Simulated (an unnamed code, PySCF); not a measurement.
# How long does CCSD(T) take for C8H7Cl?

C8H7Cl (SMILES C=Cc1cccc(Cl)c1) has 16 atoms, and is taken here as neutral and with spin multiplicity 1. A run at the CCSD(T)/def2-SVP level (165 basis functions) finished in 2.5 min in the unnamed code, on 2 threads of an Arm Neoverse V1.

Neighbour distances: C–Cl 1.73 Å, C–C 1.33 to 1.46 Å, C–H 1.08 Å. NMR calculations, computed with PySCF 2.14.0 (with in-house routines). Settings: density fitting. Hardware for each run: 1 thread of an Arm Neoverse V1.

| Method | Basis | Mean C shielding (ppm) | Mean H shielding (ppm) | HOMO–LUMO gap (eV) | Notes |
| --- | --- | --- | --- | --- | --- |
| revPBE | pcSseg-1 (195 functions) | 51.1 | 24.92 | 3.72 | also field gradients and a triplet excitation |
| B3LYP | pcseg-1 (165 functions) | 57.8 | 25.14 | 5.11 |  |
| PBE0 | pcSseg-1 (195 functions) | 51.2 | 24.72 | 5.49 | also field gradients |

No ratio to revPBE/pcSseg-1 is drawn for B3LYP/pcseg-1 or PBE0/pcSseg-1, since the runs differ in settings.

Another geometry was used too. Neighbour distances: C–Cl 1.75 Å, C–C 1.34 to 1.47 Å, C–H 1.09 to 1.10 Å. Single points, computed with the unnamed code. Each one ran with 2 threads of an Arm Neoverse V1.

| Method | Basis | Energy (hartree) | Correlation energy (hartree) | Wall time | Notes |
| --- | --- | --- | --- | --- | --- |
| MP2 | def2-TZVPP (388 functions) | −768.07270 | −1.45161 | 37 s | 13 frozen orbitals |
| CCSD(T) | def2-SVP (165 functions) | −767.41807 | −1.28908 | 2.5 min | 13 frozen orbitals |

No cost ratio is given, since the runs differ in settings.

Neighbour distances: C–Cl 1.73 Å, C–C 1.33 to 1.46 Å, C–H 1.08 Å. Single point, computed with the unnamed code. Settings: def2-SVP (165 functions); no search from other starts. r²SCAN-D4 took 6.0 s on 2 threads of an Arm Neoverse V1. Result: energy −768.66649 hartree, HOMO–LUMO gap 4.01 eV.

The CCSD(T)/def2-SVP run was launched with `dft run input.yaml --threads 2 --pin off --max-ram 5220MiB --events-out events.jsonl --progress --plain --runs-dir runs`.

Each time is the wall time of a single run on a shared host, where other jobs can slow it. The times of the unnamed code are those of a development build of December 2026. Unless noted, its times include a search for a lower state from other starts. The results hold for the settings shown, and need not be converged.
